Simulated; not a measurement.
# What r²SCAN and CCSD(T) cost for GeSiH2OF3

GeSiH2OF3 (SMILES [F][Ge][OH+][SiH](F)F) has 8 atoms, and is taken here with a charge of +1 and with spin multiplicity 1. A run at the CCSD(T)/def2-SVP level (116 basis functions) finished in 13 s, on 2 threads of an Intel Xeon 6975P-C (Granite Rapids). Every run below took under a minute.

Neighbour distances include: Ge–F 1.72 Å, Ge–O 2.06 Å, Si–F 1.58 to 1.60 Å, Si–O 1.74 Å. Single points, run with an electronic-structure code. Each one ran with 2 threads of an Intel Xeon 6975P-C (Granite Rapids).

| Method | Basis | Energy (hartree) | Correlation energy (hartree) | HOMO–LUMO gap (eV) | Wall time | Notes |
| --- | --- | --- | --- | --- | --- | --- |
| PBE0 | def2-SVPD (170 functions) | −2741.02437 | – | 6.93 | 5.1 s | also forces |
| MP2 | def2-TZVPP (242 functions) | −2740.13245 | −1.31496 | – | 5.4 s | 18 frozen orbitals |
| CCSD(T) | def2-SVP (116 functions) | −2739.02038 | −1.07014 | – | 13 s | 18 frozen orbitals |

No ratio to PBE0/def2-SVPD is drawn for MP2/def2-TZVPP or CCSD(T)/def2-SVP, since the runs differ in settings.

Another geometry was used too. Neighbour distances include: Ge–F 1.74 Å, Ge–O 2.31 Å, Si–F 1.57 to 1.63 Å, Si–O 1.66 Å. Single point, run with an electronic-structure code. Settings: def2-SVP (116 functions); no search from other starts. r²SCAN-D4 took 1.3 s on 2 threads of an Intel Xeon 6975P-C (Granite Rapids). Result: energy −2741.54382 hartree, HOMO–LUMO gap 5.56 eV.

The CCSD(T)/def2-SVP run was launched with `dft run input.yaml --threads 2 --pin off --max-ram 4350MiB --events-out events.jsonl --progress --plain --runs-dir runs`.

Times are wall-clock times, each measured once on a shared host, where other jobs can slow it. The times of the program are those of a development build of December 2026. Unless noted, its times include a search for a lower state from other starts. The results hold for the settings shown, and need not be converged.
